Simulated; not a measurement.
# C16H32OS at 3 levels of theory: results, times and hardware

C16H32OS has 50 atoms, and is taken here with a charge of −1 and with spin multiplicity 2. A run at the PBE0-D4/def2-TZVP level (756 basis functions) took 16 s, on one NVIDIA H100 GPU and 2 threads of an AMD EPYC 7R13 (Zen 3). Every run below took under a minute.

Neighbour distances: C–S 1.80 to 1.84 Å, C–O 1.22 Å, C–C 1.52 to 1.54 Å, C–H 1.11 Å. Single points, run with an electronic-structure code. Settings: def2-TZVP (756 functions); unrestricted; no search from other starts; density fitting. Each one ran with one NVIDIA H100 GPU and 2 threads of an AMD EPYC 7R13 (Zen 3).
- PBE-D4 (started from an earlier run): 15 s; energy −1101.56131 hartree
- PBE0-D4: 16 s; energy −1101.68279 hartree
- ωB97X-V (started from an earlier run): 24 s; energy −1102.38544 hartree

No ratio to PBE-D4 is drawn for PBE0-D4 or ωB97X-V, because of different settings or a start from an earlier run. The highest filled level lies above zero in at least one run, where the extra charge is then held only by the finite basis.

The PBE0-D4 run was launched with `dft run in.yaml --threads 2 --pin off --events-out ev --progress --plain --max-ram 32768MiB --backend cuda --devices 0, --max-vram 18GiB`.

Each time is the wall time of a single run on a host shared with other jobs, which makes it rough. Other jobs may have used the GPU too. The program was a development build of December 2026, and later builds may differ in speed. The results hold for the settings shown, and need not be converged.
